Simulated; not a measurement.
# How long does r²SCAN take for InGaBGeH3?

InGaBGeH3 has 7 atoms, and is taken here as neutral and with spin multiplicity 1. A run at the r²SCAN-D4/def2-SVP level (119 basis functions) finished in 3.6 s, on 2 threads of an Arm Neoverse V2. Every run below took under ten seconds.

Neighbour distances include: In–Ge 2.95 Å, Ga–Ge 2.50 Å, B–Ge 1.97 Å, Ga–H 1.91 Å. Single points, computed with an electronic-structure code. Each one ran with 2 threads of an Arm Neoverse V2.

| Method | Basis | Energy (hartree) | HOMO–LUMO gap (eV) | Wall time | Notes |
| --- | --- | --- | --- | --- | --- |
| r²SCAN-D4 | def2-SVP (119 functions) | −4218.10736 | 1.43 | 3.6 s | no search from other starts; core potential |
| HF | STO-3G (71 functions) | −9661.44300 | – | 6.9 s |  |

No ratio is drawn from the two times, since the runs differ in settings.

The r²SCAN-D4/def2-SVP run was launched with `dft run input.yaml --threads 2 --pin off --max-ram 4350MiB --events-out events.jsonl --progress --plain --runs-dir runs`.

Each time is the wall time of a single run on a shared host, where other jobs can slow it. The program was a development build of December 2026, and later builds may differ in speed. Unless noted, its times include a search for a lower state from other starts. Results belong to these settings; their convergence is not shown here.
